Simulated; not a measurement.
# InSi71N95: results and run times by method

The system is a supercell of composition InSi71N95 with a charge of +2 per cell. A run at the r²SCAN level (167 atoms, 1×1×1 k mesh) took 47 s, on 8 threads of an Intel Xeon at 2.7 GHz. Every run below took under a minute.

Cell: 167 atoms, edges of 13.273, 13.273 and 11.705 Å, angles of 90°, 90° and 120°, 10.69 Å³ per atom. Single points with forces, computed with an electronic-structure code. Settings: no spin polarisation. Each one ran with 8 threads of an Intel Xeon at 2.7 GHz.

| Method | Basis | k mesh | Gap (eV) | Largest force (eV/Å) | Wall time |
| --- | --- | --- | --- | --- | --- |
| PBE | PAW (an earlier set), 420 eV | 1×1×1 shifted | 0.34 | 0.114 | 47 s |
| r²SCAN | PAW (an earlier set), 500 eV | 1×1×1 | 0.34 | 0.418 | 47 s |

No cost ratio is given, since the runs differ in settings.

The r²SCAN run was launched with `dft run input.yaml --threads 8 --pin off --max-ram 19783MiB --backend cpu --events-out ev --progress --plain --runs-dir out`.

Times are wall-clock times, each measured once on a host shared with other jobs, which makes it rough. The program was a development build of December 2026, and later builds may differ in speed. Gaps lie between the cell's highest filled and lowest empty level on the k mesh. Results belong to these settings; their convergence is not shown here.
